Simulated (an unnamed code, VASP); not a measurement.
# How long does r²SCAN take for WSe2?

The system is a crystal of composition WSe2. A run at the r²SCAN level (6 atoms, 8×8×8 k mesh) took 18 min in VASP, with 1 MPI rank on an Intel Xeon.

Cell: 6 atoms, space group I4_1/amd, edges of 6.532 Å, angles of 134.9°, 134.9° and 65.6°, 22.93 Å³ per atom. Single points with forces and stress, run with VASP 6.6.1. Settings: an 8×8×8 k mesh; no spin polarisation. Each run used 1 MPI rank on an Intel Xeon.
- PBE (plane waves to 500 eV with PAW (Se, W_sv)): 4.1 min; no gap, pressure 2.2 GPa, largest force 0.103 eV/Å
- r²SCAN (plane waves to 550 eV with PAW (Se, W_sv)): 18 min; no gap, pressure 0.2 GPa, largest force 0.008 eV/Å

No ratio is drawn from the two times, since the runs differ in settings. The time of r²SCAN includes a first step with PBE, which took 4.7 min.

Starting cell: 6 atoms, space group I4_1/amd, edges of 5.777 Å, angles of 128.9°, 128.9° and 75.1°, 18.93 Å³ per atom. Relaxation of cell and atoms, run with the unnamed code. Further output: fields on a grid. Settings: plane waves to 500 eV with PAW; a 6×6×6 k mesh; no spin polarisation; r²SCAN+rVV10. Result: relaxed volume 19.72 Å³/atom, no gap.

Each step of the r²SCAN run was launched with `mpirun -np 1 vasp_std > vasp.out`.

Each time is the wall time of a single run on a host shared with other jobs, which makes it rough. The unnamed code was a development build of December 2026. Results belong to these settings; their convergence is not shown here.
